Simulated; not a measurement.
# GeSi2HF: results and run times by method

GeSi2HF has 5 atoms, and is taken here as neutral and with spin multiplicity 1. A run at the CCSD(T)/def2-TZVP level (159 basis functions) finished in 22 s, on 2 threads of an Intel Xeon Platinum 8375C (Ice Lake).

Neighbour distances include: Ge–Si 2.42 to 2.48 Å, Si–Si 2.17 Å, Si–F 1.62 Å, Ge–H 1.79 Å. Single points, run with an electronic-structure code. Each one ran with 2 threads of an Intel Xeon Platinum 8375C (Ice Lake).

| Method | Basis | Energy (hartree) | Correlation energy (hartree) | HOMO–LUMO gap (eV) | Dipole (D) | Wall time | Notes |
| --- | --- | --- | --- | --- | --- | --- | --- |
| PBE0 | def2-TZVPD (189 functions) | −2755.89267 | – | 4.10 | 0.95 | 5.1 s | also forces |
| CCSD(T) | def2-TZVP (159 functions) | −2754.03637 | −0.75549 | – | – | 22 s | 20 frozen orbitals |

No ratio is drawn from the two times, since the runs differ in settings.

The CCSD(T)/def2-TZVP run was launched with `dft run input.yaml --threads 2 --pin off --max-ram 4350MiB --events-out events.jsonl --progress --plain --runs-dir runs`.

Each time is the wall time of a single run on a host shared with other jobs, which makes it rough. The program was a development build of December 2026, and later builds may differ in speed. Unless noted, its times include a search for a lower state from other starts. Results belong to these settings; their convergence is not shown here.
